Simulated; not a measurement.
# B2NH2F at 3 levels of theory: results, times and hardware

B2NH2F (SMILES FB1BN1) has 6 atoms, and is taken here as neutral and with spin multiplicity 1. A run at the CCSD(T)/def2-TZVPP level (152 basis functions) needed 27 s, on 1 thread of an Arm Neoverse V2. Every run below took under a minute.

Neighbour distances include: B–F 1.33 Å, B–N 1.40 to 1.41 Å, B–B 1.56 Å, N–H 1.01 Å. Single points, computed with an electronic-structure code. Hardware for each run: 1 thread of an Arm Neoverse V2.
- r²SCAN-D4 (def2-SVP, 66 functions; no search from other starts): 1.2 s; energy −205.28659 hartree
- HF (STO-3G, 22 functions): 0.08 s; energy −201.74135 hartree

No ratio is drawn from the two times, since the runs differ in settings.

Another geometry was used too. Neighbour distances include: B–F 1.32 Å, B–N 1.41 to 1.42 Å, B–B 1.60 Å, N–H 1.02 Å. Single point, run with an electronic-structure code. Settings: def2-TZVPP (152 functions). CCSD(T) (4 frozen orbitals) took 27 s on 1 thread of an Arm Neoverse V2. Result: energy −205.24248 hartree, correlation energy −0.67840 hartree.

The CCSD(T)/def2-TZVPP run was launched with `dft run input.yaml --threads 1 --pin off --max-ram 2610MiB --events-out events.jsonl --progress --plain --runs-dir runs`.

Each time is the wall time of a single run on a shared host, where other jobs can slow it. The program was a development build of December 2026, and later builds may differ in speed. Unless noted, its times include a search for a lower state from other starts. The results hold for the settings shown, and need not be converged.
